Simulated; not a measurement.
How long does B2GP-PLYP take for AlSi2NH6Cl2?

AlSi2NH6Cl2 has 12 atoms, and is taken here with a charge of −1 and with spin multiplicity 2. A run at the B2GP-PLYP/def2-mTZVPP level (184 basis functions) took 24 s, on 4 threads of an Arm Neoverse V2.

Neighbour distances: Al–Cl 2.08 to 2.09 Å, Si–N 1.76 to 1.77 Å, Al–N 1.78 Å, Si–H 1.49 to 1.50 Å. Single point, computed with an electronic-structure code. Settings: def2-SVPD (194 functions); unrestricted; no search from other starts. PBE0 took 13 s on 2 threads of an Arm Neoverse V2. Result: energy −1799.09354 hartree.

Another geometry was used too. Neighbour distances: Al–Cl 2.08 Å, Si–N 1.74 Å, Al–N 1.77 Å, Si–H 1.48 to 1.49 Å. Single point with forces, computed with an electronic-structure code. Settings: def2-mTZVPP (184 functions); unrestricted; density fitting. B2GP-PLYP (26 frozen orbitals) took 24 s on 4 threads of an Arm Neoverse V2. Result: energy −1799.48881 hartree.

The B2GP-PLYP/def2-mTZVPP run was launched with:
    dft run in.yaml --threads 4 --pin off --events-out ev --progress --plain --max-ram 11315MiB

Each time is the wall time of a single run on a shared host, where other jobs can slow it. The program was a development build of December 2026, and later builds may differ in speed. Unless noted, its times include a search for a lower state from other starts. Results belong to these settings; their convergence is not shown here.
